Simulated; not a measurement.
How long does r²SCAN take for YbRu2Si2?

The system is a crystal of composition YbRu2Si2. A relaxation of cell and atoms at the r²SCAN level (5 atoms, 12×12×12 k mesh) took 22 s, on 8 threads of an AMD EPYC 9R45 (Zen 5). Every run below took under a minute.

Starting cell: 5 atoms, space group I4/mmm, edges of 5.905 Å, angles of 140.7°, 140.7° and 56.7°, 16.36 Å³ per atom. Relaxations of cell and atoms, computed with an electronic-structure code. Settings: a 12×12×12 k mesh; no spin polarisation.

Method  Basis        Relaxed volume (Å³/atom)  Gap (eV)  Wall time  Hardware
PBE     PAW, 420 eV  16.80                     none      26 s       8 threads, Arm Neoverse V2
PBEsol  PAW, 420 eV  16.24                     none      39 s       8 threads, Arm Neoverse V2
r²SCAN  PAW, 500 eV  16.53                     none      22 s       8 threads, AMD EPYC 9R45 (Zen 5)

No ratio to PBE is drawn for r²SCAN, since the runs differ in hardware and settings.

The r²SCAN run was launched with:
    dft run input.yaml --threads 8 --pin off --max-ram 14336MiB --backend cpu --events-out ev --progress --plain --runs-dir out

Each time is the wall time of a single run on a shared host, where other jobs can slow it. The times of the program are those of a development build of December 2026. The results hold for the settings shown, and need not be converged.
